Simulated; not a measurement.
# What r²SCAN and CCSD(T) cost for C6H8O

C6H8O (SMILES C=CC1OC1C=C) has 15 atoms, and is taken here as neutral and with spin multiplicity 1. A run at the CCSD(T)/def2-SVP level (138 basis functions) finished in 59 s, on 2 threads of an Arm Neoverse V1.

Neighbour distances: C–O 1.41 to 1.43 Å, C–C 1.34 to 1.49 Å, C–H 1.09 to 1.10 Å. Single points, run with an electronic-structure code. Each one ran with 2 threads of an Arm Neoverse V1.
- MP2 (def2-TZVPP, 329 functions; 7 frozen orbitals): 22 s; energy −307.95815 hartree, correlation energy −1.20554 hartree
- CCSD(T) (def2-SVP, 138 functions; 7 frozen orbitals): 59 s; energy −307.48719 hartree, correlation energy −1.08244 hartree

No cost ratio is given, since the runs differ in settings.

Another geometry was used too. Neighbour distances: C–O 1.40 Å, C–C 1.32 to 1.49 Å, C–H 1.08 to 1.09 Å. Single point, run with an electronic-structure code. Settings: def2-SVP (138 functions); no search from other starts. r²SCAN-D4 took 3.9 s on 2 threads of an Arm Neoverse V1. Result: energy −308.17214 hartree, HOMO–LUMO gap 5.60 eV.

The CCSD(T)/def2-SVP run was launched with `dft run input.yaml --threads 2 --pin off --max-ram 5220MiB --events-out events.jsonl --progress --plain --runs-dir runs`.

Times are wall-clock times, each measured once on a host shared with other jobs, which makes it rough. The program was a development build of December 2026, and later builds may differ in speed. Unless noted, its times include a search for a lower state from other starts. The results hold for the settings shown, and need not be converged.
